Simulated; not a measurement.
# C3H3NaZn: results and run times by method

C3H3NaZn has 8 atoms, and is taken here as neutral and with spin multiplicity 1. A run at the CCSD(T)/def2-SVP level (103 basis functions) needed 33 s, on 2 threads of an Intel Xeon at 2.5 GHz (Skylake/Cascade Lake).

Neighbour distances include: Na–Zn 2.75 Å, Zn–C 2.12 Å, Na–C 2.64 Å, C–C 1.28 to 1.36 Å. Single points, run with an electronic-structure code. Hardware for each run: 2 threads of an Intel Xeon at 2.5 GHz (Skylake/Cascade Lake).
- MP2 (def2-TZVPP, 231 functions; 9 frozen orbitals): 18 s; energy −2056.45794 hartree, correlation energy −1.48995 hartree
- CCSD(T) (def2-SVP, 103 functions; 9 frozen orbitals): 33 s; energy −2055.34321 hartree, correlation energy −0.80814 hartree

No ratio is drawn from the two times, since the runs differ in settings.

Another geometry was used too. Neighbour distances include: Na–Zn 2.58 Å, Zn–C 2.21 Å, Na–C 2.53 Å, C–C 1.26 to 1.35 Å. Single point, computed with an electronic-structure code. Settings: def2-SVP (103 functions); no search from other starts. r²SCAN-D4 took 3.9 s on 2 threads of an Intel Xeon at 2.5 GHz (Skylake/Cascade Lake). Result: energy −2057.22095 hartree, HOMO–LUMO gap 2.90 eV.

The CCSD(T)/def2-SVP run was launched with `dft run input.yaml --threads 2 --pin off --max-ram 4350MiB --events-out events.jsonl --progress --plain --runs-dir runs`.

Each time is the wall time of a single run on a shared host, where other jobs can slow it. The program was a development build of December 2026, and later builds may differ in speed. Unless noted, its times include a search for a lower state from other starts. Results belong to these settings; their convergence is not shown here.
